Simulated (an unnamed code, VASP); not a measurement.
# What PBE and HSE06 cost for AlSn

The system is a crystal of composition AlSn. A relaxation of cell and atoms at the HSE06 level (2 atoms, 4×4×4 k mesh) needed 17 min in VASP, with 1 MPI rank on an Intel Xeon Platinum 8375C (Ice Lake).

Starting cell: 2 atoms, space group Fm-3m, edges of 4.084 Å, angles of 60°, 24.09 Å³ per atom. Relaxations of cell and atoms, run with VASP 6.6.1. Settings: no spin polarisation.

| Method | Basis | k mesh | Relaxed volume (Å³/atom) | Gap (eV) | Wall time | Hardware |
| --- | --- | --- | --- | --- | --- | --- |
| PBEsol | PAW (Al, Sn_d), 600 eV | 8×8×8 | 23.11 | none | 46 s | 1 MPI rank, Intel Xeon Platinum 8488C (Sapphire Rapids) |
| RPBE | PAW (Al, Sn_d), 600 eV | 8×8×8 | 24.68 | none | 43 s | 1 MPI rank, Intel Xeon Platinum 8488C (Sapphire Rapids) |
| r²SCAN | PAW (Al, Sn_d), 600 eV | 8×8×8 | 23.50 | none | 2.8 min | 1 MPI rank, Intel Xeon Platinum 8488C (Sapphire Rapids) |
| HF | PAW (Al, Sn_d), 500 eV | 4×4×4 | 26.12 | none | 22 min | 1 MPI rank, AMD EPYC 7R13 (Zen 3) |
| HSE06 | PAW (Al, Sn_d), 500 eV | 4×4×4 | 23.62 | none | 17 min | 1 MPI rank, Intel Xeon Platinum 8375C (Ice Lake) |
| PBE0 | PAW (Al, Sn_d), 500 eV | 4×4×4 | 23.43 | none | 18 min | 1 MPI rank, Intel Xeon Platinum 8375C (Ice Lake) |

No ratio to PBEsol is drawn for r²SCAN, HSE06 or PBE0, since the runs differ in hardware or settings. The cell relaxes to 23.50 Å³ per atom with r²SCAN, against 23.11 with PBEsol. The times of HF, HSE06 and PBE0 include a first relaxation with PBE, which took 11 s, 13 s and 14 s.

The cell is the same as at the start above. Single points with forces and stress, run with the unnamed code. Settings: plane waves to 420 eV with PAW; no spin polarisation.

| Method | k mesh | Gap (eV) | Pressure (GPa) | Hardware | Notes |
| --- | --- | --- | --- | --- | --- |
| PBE | 8×8×8 | none | 0.0 | 1 thread, Intel Xeon at 2.3 GHz | also fields on a grid |
| HF | 4×4×4 | none | 2.9 | 1 × NVIDIA H100 + 2 threads, AMD EPYC 7R13 (Zen 3) | also fields on a grid |
| B3LYP | 4×4×4 | none | 1.7 | 1 × NVIDIA H100 + 2 threads, AMD EPYC 7R13 (Zen 3) |  |

No ratio to PBE is drawn for B3LYP, since the runs differ in hardware and settings.

Each step of the HSE06 run was launched with `mpirun -np 1 vasp_std > vasp.out`.

Times are wall-clock times, each measured once on a shared host, where other jobs can slow it. The 4×4×4 mesh is coarse, and a denser one would cost more. Results belong to these settings; their convergence is not shown here.
